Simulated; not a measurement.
# SnNH4OF at 3 levels of theory: results, times and hardware

SnNH4OF (SMILES [NH2][Sn-]([OH2+])[F]) has 8 atoms, and is taken here as neutral and with spin multiplicity 1. A run at the CCSD(T)/def2-SVP level (88 basis functions) needed 9.6 s, on 1 thread of an Intel Xeon 6975P-C (Granite Rapids).

Neighbour distances include: Sn–F 2.03 Å, Sn–O 2.43 Å, Sn–N 2.17 Å, O–H 0.99 to 1.02 Å. Single points, computed with an electronic-structure code. Settings: core potential. Each one ran with 1 thread of an Intel Xeon 6975P-C (Granite Rapids).
- PBE0 (def2-TZVPD, 209 functions; also forces): 6.9 s; energy −446.47675 hartree, HOMO–LUMO gap 5.63 eV, dipole 2.38 D
- MP2 (def2-TZVPP, 199 functions; 7 frozen orbitals): 5.7 s; energy −445.65272 hartree, correlation energy −1.05739 hartree
- CCSD(T) (def2-SVP, 88 functions; 7 frozen orbitals): 9.6 s; energy −445.00697 hartree, correlation energy −0.71375 hartree

No ratio to PBE0/def2-TZVPD is drawn for MP2/def2-TZVPP or CCSD(T)/def2-SVP, since the runs differ in settings.

The CCSD(T)/def2-SVP run was launched with `dft run input.yaml --threads 1 --pin off --max-ram 2610MiB --events-out events.jsonl --progress --plain --runs-dir runs`.

Times are wall-clock times, each measured once on a host shared with other jobs, which makes it rough. The times of the program are those of a development build of December 2026. Unless noted, its times include a search for a lower state from other starts. The results hold for the settings shown, and need not be converged.
